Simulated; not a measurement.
# What PBE and CCSD(T) cost for SF

SF has 2 atoms, and is taken here with a charge of +1 and with spin multiplicity 5, which need not be its ground state. A run at the CCSD(T)/def2-QZVPP level (127 basis functions) took 5.0 s, on 4 threads of an Arm Neoverse V1. Every run below took under ten minutes.

Neighbour distances: S–F 1.50 Å. Single points, computed with an electronic-structure code.

| Method | Basis | Energy (hartree) | Correlation energy (hartree) | Wall time | Hardware | Notes |
| --- | --- | --- | --- | --- | --- | --- |
| LDA | cc-pVDZ (32 functions) | −495.21727 | – | 1.2 s | 1 thread, Intel Xeon at 2.5 GHz | unrestricted |
| PBE | cc-pVDZ (32 functions) | −496.98185 | – | 2.0 s | 1 thread, Intel Xeon at 2.5 GHz | unrestricted |
| r²SCAN | cc-pVDZ (32 functions) | −497.18054 | – | 3.9 s | 1 thread, Intel Xeon at 2.5 GHz | unrestricted |
| HF | cc-pVDZ (32 functions) | −496.25619 | – | 0.85 s | 1 thread, Intel Xeon at 2.5 GHz | unrestricted |
| B3LYP | cc-pVDZ (32 functions) | −497.24713 | – | 2.2 s | 1 thread, Intel Xeon at 2.5 GHz | unrestricted |
| PBE0 | cc-pVDZ (32 functions) | −497.00987 | – | 1.9 s | 1 thread, Intel Xeon at 2.5 GHz | unrestricted |
| ωB97M-V | cc-pVDZ (32 functions) | −497.18357 | – | 6.5 s | 1 thread, Intel Xeon at 2.5 GHz | unrestricted |
| B2PLYP | cc-pVDZ (32 functions) | −497.03101 | – | 6.0 s | 1 thread, Intel Xeon at 2.5 GHz | 6 frozen orbitals; unrestricted |
| RPA@PBE | cc-pVDZ (32 functions) | −496.64114 | −0.41432 | 4.9 s | 1 thread, Intel Xeon at 2.5 GHz | 6 frozen orbitals; unrestricted |
| FIC-NEVPT4(SD)(4,6) | def2-SVP (32 functions) | −496.30450 | – | 13 s | 1 thread, Intel Xeon at 2.5 GHz | frozen core; restricted open-shell |
| CCSD(T) | cc-pVDZ (32 functions) | −496.52522 | −0.26903 | 3.2 s | 1 thread, Intel Xeon at 2.5 GHz | 6 frozen orbitals; unrestricted |
| CCSD(T) | def2-QZVPP (127 functions) | −496.74273 | −0.39059 | 5.0 s | 4 threads, Arm Neoverse V1 | 6 frozen orbitals; unrestricted |
| CCSDT | 6-31G (22 functions) | −496.28526 | −0.12957 | 6.5 s | 1 thread, Arm Neoverse V1 | 6 frozen orbitals; unrestricted; also forces |
| CCSDT(Q) | cc-pVDZ (32 functions) | −496.52659 | −0.27039 | 19 s | 1 thread, Intel Xeon at 2.5 GHz | 6 frozen orbitals; unrestricted |
| CCSDTQ | 6-31G (22 functions) | −496.28549 | −0.12981 | 52 s | 1 thread, Arm Neoverse V1 | 6 frozen orbitals; unrestricted |
| full CI | 6-31G (22 functions) | −496.28549 | – | 5.5 min | 1 thread, Arm Neoverse V1 | 6 frozen orbitals; restricted open-shell |

No ratio to PBE/cc-pVDZ is drawn for the higher levels, because of different hardware or settings or searches for a lower state. Some correlated runs don't start from the lowest Hartree–Fock determinant. CCSDT(Q)/cc-pVDZ lies 1.37 millihartree below CCSD(T)/cc-pVDZ.

The CCSD(T)/def2-QZVPP run was launched with `dft run in.yaml --threads 4 --pin off --events-out ev --progress --plain --max-ram 9574MiB`.

Times are wall-clock times, each measured once on a host shared with other jobs, which makes it rough. The program was a development build of December 2026, and later builds may differ in speed. Unless noted, its times include a search for a lower state from other starts. The results hold for the settings shown, and need not be converged.
